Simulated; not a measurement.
# What HF and r²SCAN cost for C2H8GeO

C2H8GeO has 12 atoms, and is taken here as neutral and with spin multiplicity 1. A run at the r²SCAN-D4/def2-SVP level (114 basis functions) needed 3.3 s, on 2 threads of an AMD EPYC 7R43 (Zen 3). Every run below took under ten seconds.

Neighbour distances include: Ge–C 2.05 Å, C–C 1.53 Å, Ge–H 1.67 Å, O–H 0.96 Å. No bond of normal length joins C2H6Ge and H2O, which come within 1.97 Å. Single points, computed with an electronic-structure code. Each run used 2 threads of an AMD EPYC 7R43 (Zen 3).

| Method | Basis | Energy (hartree) | Wall time | Notes |
| --- | --- | --- | --- | --- |
| r²SCAN-D4 | def2-SVP (114 functions) | −2232.74273 | 3.3 s | no search from other starts |
| HF | STO-3G (41 functions) | −2204.97930 | 0.41 s |  |

No cost ratio is given, since the runs differ in settings.

The r²SCAN-D4/def2-SVP run was launched with `dft run input.yaml --threads 2 --pin off --max-ram 4350MiB --events-out events.jsonl --progress --plain --runs-dir runs`.

Times are wall-clock times, each measured once on a shared host, where other jobs can slow it. The program was a development build of December 2026, and later builds may differ in speed. Unless noted, its times include a search for a lower state from other starts. Results belong to these settings; their convergence is not shown here.
